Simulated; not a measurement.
# The cost of calculations on C3B

C3B has 4 atoms, and is taken here with a charge of +1 and with spin multiplicity 1. A run at the CCSD(T)/def2-TZVPP level (124 basis functions) took 6.5 s, on 2 threads of an Intel Xeon Platinum 8488C (Sapphire Rapids). Every run below took under ten seconds.

Neighbour distances: C–C 1.25 to 1.34 Å, B–C 1.63 Å. Single points, computed with an electronic-structure code. Settings: def2-TZVPP (124 functions). Each one ran with 2 threads of an Intel Xeon Platinum 8488C (Sapphire Rapids).

| Method | Energy (hartree) | Correlation energy (hartree) | HOMO–LUMO gap (eV) | Wall time | Notes |
| --- | --- | --- | --- | --- | --- |
| PBE-D4 | −138.32610 | – | – | 1.8 s |  |
| r²SCAN-D4 | −138.41449 | – | – | 2.9 s |  |
| B3LYP-D4 | −138.51597 | – | – | 0.75 s |  |
| PBE0-D4 | −138.31603 | – | 2.54 | 0.75 s |  |
| ωB97M-V | −138.46100 | – | – | 2.0 s |  |
| CCSD(T) | −138.19480 | −0.52425 | – | 6.5 s | 4 frozen orbitals |

At the same numerical settings on the same kind of machine, r²SCAN-D4 took about 1.6 times as long as PBE-D4, ωB97M-V about 1.2 times and CCSD(T) about 3.7 times. No ratio to PBE-D4 is drawn for B3LYP-D4 or PBE0-D4, because of a very short run.

The CCSD(T) run was launched with `dft run in.yaml --threads 2 --pin off --events-out ev --progress --plain --max-ram 4352MiB`.

Times are wall-clock times, each measured once on a shared host, where other jobs can slow it. The program was a development build of December 2026, and later builds may differ in speed. Unless noted, its times include a search for a lower state from other starts. Results belong to these settings; their convergence is not shown here.
